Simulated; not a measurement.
# Li3Al2H9: results and run times by method

The system is a crystal of composition Li3Al2H9. A run at the r²SCAN level (14 atoms, 6×6×6 k mesh) needed 2.5 min, on 1 thread of an Arm Neoverse N1.

Cell: 14 atoms, space group P-3m1, edges of 4.831, 4.831 and 6.276 Å, angles of 90°, 90° and 120°, 9.06 Å³ per atom. Single points with forces and stress, run with an electronic-structure code. Settings: no spin polarisation. Hardware for each run: 1 thread of an Arm Neoverse N1.
- PBE (plane waves to 420 eV with PAW; 3×3×2 mesh): 2.8 s; gap 1.40 eV, pressure 0.0 GPa, largest force 0.015 eV/Å
- r²SCAN (plane waves to 500 eV with PAW; 6×6×6 mesh; also bands on a path, DOS, populations and fields on a grid): 2.5 min; gap 1.76 eV, pressure −1.0 GPa, largest force 0.148 eV/Å

No ratio is drawn from the two times, since the runs differ in settings.

The r²SCAN run was launched with `dft run input.yaml --threads 1 --pin off --max-ram 2560MiB --backend cpu --events-out ev --progress --plain --runs-dir out`.

Times are wall-clock times, each measured once on a host shared with other jobs, which makes it rough. The times of the program are those of a development build of December 2026. Gaps are read on the k mesh, which can miss the band edges. Results belong to these settings; their convergence is not shown here.
